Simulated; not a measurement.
# The cost of calculations on Si

The system is a periodic cell of composition Si. A run at the HSE06 level (64 atoms, 1×1×1 shifted k mesh) took 53 s, on one NVIDIA H100 GPU and 2 threads of an AMD EPYC 7R13 (Zen 3).

Cell: 64 atoms, space group P1, edges of 10.920 Å, angles of 90°, 20.35 Å³ per atom. Single points with forces, populations and analysis of states, computed with an electronic-structure code. Settings: a 1×1×1 shifted k mesh; no spin polarisation; symmetry off. Each one ran with one NVIDIA H100 GPU and 2 threads of an AMD EPYC 7R13 (Zen 3).

| Method | Basis | Gap (eV) | Largest force (eV/Å) | Wall time | Notes |
| --- | --- | --- | --- | --- | --- |
| PBEsol | PAW, 420 eV | 0.76 | 3.465 | 13 s | also stress |
| r²SCAN | PAW, 500 eV | 1.07 | 3.617 | 21 s |  |
| HSE06 | PAW, 420 eV | 1.45 | 3.690 | 53 s |  |

No ratio to PBEsol is drawn for r²SCAN or HSE06, since the runs differ in settings. The gap is 0.69 eV wider with HSE06 than with PBEsol. The forces show that the atoms are well away from equilibrium.

The HSE06 run was launched with `dft run in.yaml --threads 2 --pin off --max-ram 30400MiB --runs-dir r --events-out ev --progress --plain --backend cuda --devices 0, --max-vram 18GiB`.

Times are wall-clock times, each measured once on a shared host, where other jobs can slow it. Other jobs may have used the GPU too. The times of the program are those of a development build of December 2026. Gaps are read on the k mesh, which can miss the band edges. Results belong to these settings; their convergence is not shown here.
